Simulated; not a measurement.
Al2SnAsH2: results and run times by method

Al2SnAsH2 has 6 atoms, and is taken here as neutral and with spin multiplicity 2. A run at the r²SCAN-D4/def2-SVP level (104 basis functions) finished in 6.3 s, on 2 threads of an Intel Xeon Platinum 8259CL (Cascade Lake). Every run below took under a minute.

Neighbour distances: Al–Sn 2.65 to 2.66 Å, Al–As 2.36 to 2.43 Å, Al–Al 2.93 Å, Al–H 1.56 Å. No bond of normal length joins Al2SnAsH and H, which come within 1.99 Å. Single points, run with an electronic-structure code. Settings: unrestricted. Each run used 2 threads of an Intel Xeon Platinum 8259CL (Cascade Lake).

Method     Basis                     Energy (hartree)  Wall time  Notes
r²SCAN-D4  def2-SVP (104 functions)  −2935.83799       6.3 s      no search from other starts; core potential
HF         STO-3G (65 functions)     −8651.65999       15 s

No ratio is drawn from the two times, since the runs differ in settings. ⟨S²⟩ of the unrestricted determinant reaches 1.36, against 0.75 for a pure spin state.

The r²SCAN-D4/def2-SVP run was launched with:
    dft run input.yaml --threads 2 --pin off --max-ram 4350MiB --events-out events.jsonl --progress --plain --runs-dir runs

Each time is the wall time of a single run on a shared host, where other jobs can slow it. The times of the program are those of a development build of December 2026. Unless noted, its times include a search for a lower state from other starts. The results hold for the settings shown, and need not be converged.
